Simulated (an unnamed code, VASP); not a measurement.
# Ti23O49 at 2 levels of theory: results, times and hardware

The system is a supercell of composition Ti23O49 with a charge of −2 per cell. A run at the HSE06 level (72 atoms, 1×1×1 shifted k mesh) took 17 s in the unnamed code, on one NVIDIA GB200 GPU and 8 threads of an Arm Neoverse V2.

Cell: 72 atoms, edges of 9.183, 9.183 and 8.817 Å, angles of 90°, 10.33 Å³ per atom. Single point with forces, populations and analysis of states, run with the unnamed code. Settings: plane waves to 420 eV with PAW; a 1×1×1 shifted k mesh; no spin polarisation; symmetry off. HSE06 took 17 s on one NVIDIA GB200 GPU and 8 threads of an Arm Neoverse V2. Result: gap 2.99 eV, largest force 0.742 eV/Å.

The forces show that the atoms are well away from equilibrium.

The cell is the same as above. Single point with forces, stress and fields on a grid, run with VASP 6.6.1. Settings: plane waves to 520 eV with PAW (O, Ti_sv); a 1×1×1 shifted k mesh; no spin polarisation; symmetry off. PBEsol result: largest force 0.282 eV/Å.

The HSE06 run was launched with `dft run in.yaml --threads 8 --pin off --max-ram 118750MiB --runs-dir r --events-out ev --progress --plain --backend cuda --devices 0, --max-vram 170GiB`.

Each time is the wall time of a single run on a host shared with other jobs, which makes it rough. Other jobs may have used the GPU too. The times of the unnamed code are those of a development build of December 2026. Gaps lie between the cell's highest filled and lowest empty level on the k mesh. The 1×1×1 mesh is coarse, and a denser one would cost more. Results belong to these settings; their convergence is not shown here.
